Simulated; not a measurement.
# BeIn32As32 at 2 levels of theory: results, times and hardware

The system is a supercell of composition BeIn32As32 with a charge of +2 per cell. A run at the HSE06 level (65 atoms, 1×1×1 shifted k mesh) took 79 s, on one NVIDIA GB300 GPU and 8 threads of an Arm Neoverse V2.

Cell: 65 atoms, edges of 12.175 Å, angles of 90°, 27.76 Å³ per atom. Single point with forces, populations and analysis of states, run with an electronic-structure code. Settings: plane waves to 420 eV with PAW; a 1×1×1 shifted k mesh; no spin polarisation; symmetry off. HSE06 took 79 s on one NVIDIA GB300 GPU and 8 threads of an Arm Neoverse V2. Result: largest force 0.105 eV/Å.

At one k point in this cell, the results of HSE06 may be off.

Starting cell: 65 atoms, edges of 12.175 Å, angles of 90°, 27.76 Å³ per atom. Its atoms' positions may differ from those above. Relaxation of the atoms, computed with an electronic-structure code. Further output: populations. Settings: plane waves to 420 eV with PAW; a 1×1×1 shifted k mesh; no spin polarisation; symmetry off. PBEsol took 21 s on one NVIDIA GB300 GPU and 8 threads of an Arm Neoverse V2. Result: gap 0.95 eV.

The HSE06 run was launched with `dft run in.yaml --threads 8 --pin off --max-ram 118750MiB --runs-dir r --events-out ev --progress --plain --backend cuda --devices 0,`.

Times are wall-clock times, each measured once on a shared host, where other jobs can slow it. Other jobs may have used the GPU too. The program was a development build of December 2026, and later builds may differ in speed. Gaps lie between the cell's highest filled and lowest empty level on the k mesh. The results hold for the settings shown, and need not be converged.
